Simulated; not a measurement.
How long does CCSD(T) take for C2H9CuN2?

C2H9CuN2 has 14 atoms, and is taken here with a charge of +1 and with spin multiplicity 2. A run at the CCSD(T)/def2-TZVPP level (314 basis functions) took 33 s, on one NVIDIA H100 GPU and 2 threads of an AMD EPYC 7R13 (Zen 3).

Neighbour distances: Cu–N 1.81 to 1.93 Å, C–N 1.43 Å, N–H 1.01 to 1.02 Å, C–H 1.09 to 1.11 Å. Single points, run with an electronic-structure code. Settings: unrestricted. Hardware for each run: one NVIDIA H100 GPU and 2 threads of an AMD EPYC 7R13 (Zen 3).

Method     Basis                       Energy (hartree)  Correlation energy (hartree)  Wall time  Notes
PBE-D4     def2-TZVPP (314 functions)  −1831.05454       –                             4.8 s
r²SCAN-D4  def2-TZVPP (314 functions)  −1831.41652       –                             5.5 s
B3LYP-D4   def2-TZVPP (314 functions)  −1831.60597       –                             4.0 s
PBE0-D4    def2-TZVPP (314 functions)  −1831.06662       –                             3.8 s
ωB97M-V    def2-TZVPP (314 functions)  −1831.33816       –                             5.5 s
B2PLYP     def2-TZVPP (314 functions)  −1831.08832       –                             4.3 s      13 frozen orbitals
MP2        def2-QZVPP (598 functions)  −1830.11799       −1.36412                      15 s       13 frozen orbitals
CCSD(T)    def2-TZVPP (314 functions)  −1830.01490       −1.30999                      33 s       13 frozen orbitals

No ratio to PBE-D4/def2-TZVPP is drawn for the higher levels, because of different settings or searches for a lower state.

The CCSD(T)/def2-TZVPP run was launched with:
    dft run in.yaml --threads 2 --pin off --events-out ev --progress --plain --max-ram 32768MiB --backend cuda --devices 0, --max-vram 18GiB

Times are wall-clock times, each measured once on a host shared with other jobs, which makes it rough. Other jobs may have used the GPU too. The program was a development build of December 2026, and later builds may differ in speed. Unless noted, its times include a search for a lower state from other starts. Results belong to these settings; their convergence is not shown here.
